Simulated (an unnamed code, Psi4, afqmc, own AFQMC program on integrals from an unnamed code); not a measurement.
# What PBE cost for HBr

HBr has 2 atoms, and is taken here with a charge of +1 and with spin multiplicity 2.

Neighbour distances: Br–H 1.42 Å. Single points, run with the unnamed code. Settings: unrestricted.

| Method | Basis | Energy (hartree) | Correlation energy (hartree) | Wall time | Hardware | Notes |
| --- | --- | --- | --- | --- | --- | --- |
| PBE | cc-pVTZ (57 functions) | −2573.98417 | – | 3.3 s | 1 thread, Arm Neoverse V2 |  |
| SVWN5 | cc-pVTZ (57 functions) | −2570.80290 | – | 2.2 s | 1 thread, Arm Neoverse V2 |  |
| r²SCAN | cc-pVTZ (57 functions) | −2574.35483 | – | 7.8 s | 1 thread, Arm Neoverse V2 |  |
| HF | cc-pVTZ (57 functions) | −2572.65611 | – | 0.70 s | 1 thread, Arm Neoverse V2 |  |
| HSE06 | cc-pVTZ (57 functions) | −2574.07860 | – | 3.9 s | 1 thread, Arm Neoverse V2 |  |
| PBE0 | cc-pVTZ (57 functions) | −2574.07421 | – | 3.3 s | 1 thread, Arm Neoverse V2 |  |
| ωB97M-V | cc-pVTZ (57 functions) | −2574.22579 | – | 20 s | 1 thread, Arm Neoverse V2 |  |
| B2PLYP | cc-pVTZ (57 functions) | −2573.97526 | – | 3.9 s | 1 thread, Arm Neoverse V2 | 9 frozen orbitals |
| MP2 | cc-pVTZ (57 functions) | −2572.85588 | −0.19977 | 0.90 s | 1 thread, Arm Neoverse V2 | 9 frozen orbitals |
| RPA@PBE | cc-pVTZ (57 functions) | −2572.98462 | −0.34311 | 4.2 s | 1 thread, Arm Neoverse V2 | 9 frozen orbitals |
| CCSD(T) | cc-pVTZ (57 functions) | −2572.88042 | −0.22430 | 2.9 s | 1 thread, Arm Neoverse V2 | 9 frozen orbitals |
| CCSDT | STO-3G (19 functions) | −2544.92378 | −0.01857 | 0.34 s | 1 thread, Arm Neoverse V1 | 9 frozen orbitals |
| CCSDT(Q) | STO-3G (19 functions) | −2544.92378 | −0.01857 | 0.46 s | 1 thread, Arm Neoverse V1 | 9 frozen orbitals |
| CCSDTQ | STO-3G (19 functions) | −2544.92378 | −0.01857 | 4.8 s | 1 thread, Arm Neoverse V1 | 9 frozen orbitals |
| full CI | STO-3G (19 functions) | −2544.92378 | – | 0.14 s | 1 thread, Arm Neoverse V1 | 9 frozen orbitals |

No ratio to PBE/cc-pVTZ is drawn for the higher levels, because of different hardware or settings or searches for a lower state. MP2/cc-pVTZ gives 89 % of the correlation energy of CCSD(T)/cc-pVTZ.

Neighbour distances at the start: Br–H 1.45 Å. Geometry optimisations, run with the unnamed code. Settings: unrestricted.

| Method | Basis | Energy (hartree) | Correlation energy (hartree) | Wall time | Hardware | Notes |
| --- | --- | --- | --- | --- | --- | --- |
| PBE-D4 | def2-TZVPP (62 functions) | −2573.93938 | – | 17 s | 1 thread, Intel Xeon at 2.5 GHz (Skylake/Cascade Lake) |  |
| r²SCAN-D4 | def2-TZVPP (62 functions) | −2574.30942 | – | 23 s | 1 thread, Intel Xeon at 2.5 GHz (Skylake/Cascade Lake) |  |
| B3LYP-D4 | def2-TZVPP (62 functions) | −2574.35701 | – | 16 s | 1 thread, Intel Xeon at 2.5 GHz (Skylake/Cascade Lake) |  |
| B2PLYP | def2-TZVPP (62 functions) | −2573.94390 | – | 29 s | 1 thread, Intel Xeon at 2.5 GHz (Skylake/Cascade Lake) | 9 frozen orbitals |
| MP2 | def2-TZVPP (62 functions) | −2572.85933 | −0.24995 | 14 s | 1 thread, Intel Xeon at 2.5 GHz (Skylake/Cascade Lake) | 9 frozen orbitals |
| CCSD(T) | cc-pV(T+d)Z | −2572.88068 | −0.22444 | 20 s | 2 threads, Arm Neoverse V2 | 9 frozen orbitals |

No ratio to PBE-D4/def2-TZVPP is drawn for the higher levels, because of different hardware or settings or possibly different numbers of steps. A busy host probably lengthened the run of PBE-D4/def2-TZVPP.

Neighbour distances: Br–H 1.42 Å. Single points, run with Psi4 1.11. Settings: cc-pVTZ (57 functions); unrestricted. Each one ran with 1 thread of an Intel Xeon at 2.7 GHz.

| Method | Energy (hartree) | Correlation energy (hartree) | Notes |
| --- | --- | --- | --- |
| PBE | −2573.98417 | – |  |
| r²SCAN | −2574.35495 | – | also forces |
| HF | −2572.65611 | – |  |
| HSE06 | −2574.05593 | – | also forces |
| DSD-PBEP86 | −2573.50281 | – | 9 frozen orbitals; density fitting for correlation |
| MP2 | −2572.85588 | −0.19977 | 9 frozen orbitals |
| MP3 | −2572.87087 | −0.21476 | 9 frozen orbitals |
| CCSD(T) | −2572.88042 | −0.22430 | 9 frozen orbitals |

MP2 gives 89 % of the correlation energy of CCSD(T).

Neighbour distances: Br–H 1.42 Å. Single point, computed with afqmc (an in-house AFQMC program). Settings: cc-pVDZ (32 functions); unrestricted; 7 correlated electrons; integrals made beforehand; AFQMC/HF (phaseless, with the HF trial state; statistical error 0.71 millihartree) on 1 thread of an Arm Neoverse V1. Result: energy −2572.69562 hartree.

The AFQMC/HF/cc-pVDZ run was launched with `afqmc ham --method phaseless --trial hf --walkers 340 --populations 1 --least-time 40 --time-step 0.005 --steps-per-block 20 --equilibration-blocks 112 --max-blocks 600 --target-error 0.0009600000000000001 --factor-cut 1e-05 --start spin_pure --seed 620 --taylor-order 6`.

Times are wall-clock times, each measured once on a shared host, where other jobs can slow it. The unnamed code was a development build of December 2026, and later builds may differ in speed. Unless noted, its times include a search for a lower state from other starts. Results belong to these settings; their convergence is not shown here.
